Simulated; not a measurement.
What PBE and HSE06 cost for MoSi31

The system is a supercell of composition MoSi31 with a charge of −1 per cell. A run at the HSE06 level (32 atoms, 1×1×1 shifted k mesh) finished in 28 s, on 8 threads of an Intel Xeon 6975P-C (Granite Rapids), building on an earlier run. Every run below took under a minute.

Cell: 32 atoms, edges of 9.474 Å, angles of 109.5°, 20.46 Å³ per atom. Single points with forces, run with an electronic-structure code. Settings: a 1×1×1 shifted k mesh; spin-polarised; total moment held. Hardware for each run: 8 threads of an Intel Xeon 6975P-C (Granite Rapids).

Method  Basis                         Gap (eV)  Largest force (eV/Å)  Net moment (μB)  Wall time  Notes
PBE     PAW (an earlier set), 550 eV  0.15      0.002                 1.00             4.9 s
r²SCAN  PAW (an earlier set), 500 eV  0.40      0.068                 1.00             8.0 s
HSE06   PAW (an earlier set), 420 eV  –         0.053                 –                28 s       started from an earlier run; also populations, field gradients and analysis of states

No ratio to PBE is drawn for r²SCAN or HSE06, since the runs differ in settings. At one k point in this cell, the results of HSE06 may be off.

The HSE06 run was launched with:
    dft run input.yaml --threads 8 --pin off --max-ram 19783MiB --backend cpu --events-out ev --progress --plain --runs-dir out

Times are wall-clock times, each measured once on a host shared with other jobs, which makes it rough. The times of the program are those of a development build of December 2026. With spin, its times can include a search for a lower state. Gaps lie between the cell's highest filled and lowest empty level on the k mesh. The 1×1×1 mesh is coarse, and a denser one would cost more. The results hold for the settings shown, and need not be converged.
